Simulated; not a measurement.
# What PBE and r²SCAN cost for MgSi23O47

The system is a supercell of composition MgSi23O47 with a charge of +1 per cell. A run at the r²SCAN level (71 atoms, 1×1×1 k mesh) needed 2.8 s, on one NVIDIA H100 GPU and 4 threads of an AMD EPYC 7R13 (Zen 3).

Cell: 71 atoms, edges of 10.042, 10.042 and 11.019 Å, angles of 90°, 90° and 120°, 13.55 Å³ per atom. Single points with forces, computed with an electronic-structure code. Settings: spin-polarised; total moment held. Each one ran with one NVIDIA H100 GPU and 4 threads of an AMD EPYC 7R13 (Zen 3).

| Method | Basis | k mesh | Gap (eV) | Largest force (eV/Å) | Net moment (μB) | Wall time | Notes |
| --- | --- | --- | --- | --- | --- | --- | --- |
| PBE | PAW (an earlier set), 420 eV | 2×2×2 shifted | 0.22 | 0.076 | 1.00 | 14 s | started from an earlier run; also populations, field gradients and analysis of states |
| r²SCAN | PAW (an earlier set), 500 eV | 1×1×1 | 0.33 | 0.464 | 1.00 | 2.8 s |  |

No ratio is drawn from the two times, since the runs differ in settings.

Times are wall-clock times, each measured once on a shared host, where other jobs can slow it. Other jobs may have used the GPU too. The times of the program are those of a development build of December 2026. With spin, its times can include a search for a lower state. Gaps lie between the cell's highest filled and lowest empty level on the k mesh. The 1×1×1 mesh is coarse, and a denser one would cost more. Results belong to these settings; their convergence is not shown here.
